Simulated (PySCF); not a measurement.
# Timings for C3H9N2: TPSS and B3LYP

C3H9N2 (SMILES C1CN[NH2+]C1) has 14 atoms, and is taken here with a charge of +1 and with spin multiplicity 1. A run at the B3LYP-D3(BJ)/def2-TZVP level (209 basis functions) finished in 12 s in PySCF, on 1 thread of an Intel Xeon 6975P-C (Granite Rapids). Every run below took under a minute.

Neighbour distances include: N–N 1.46 Å, C–N 1.48 to 1.54 Å, C–C 1.54 Å, N–H 1.02 to 1.03 Å. Single points, run with PySCF 2.14.0 (with in-house routines). Settings: density fitting. Each run used 1 thread of an Intel Xeon 6975P-C (Granite Rapids).

| Method | Basis | Energy (hartree) | HOMO–LUMO gap (eV) | Wall time | Notes |
| --- | --- | --- | --- | --- | --- |
| TPSS-D3(BJ) | def2-SVP (115 functions) | −228.94652 | 6.92 | 12 s | continuum solvent, water |
| B3LYP-D3(BJ) | def2-TZVP (209 functions) | −229.06281 | 7.62 | 12 s |  |

No ratio is drawn from the two times, since the runs differ in settings.

Each time is the wall time of a single run on a shared host, where other jobs can slow it. The results hold for the settings shown, and need not be converged.
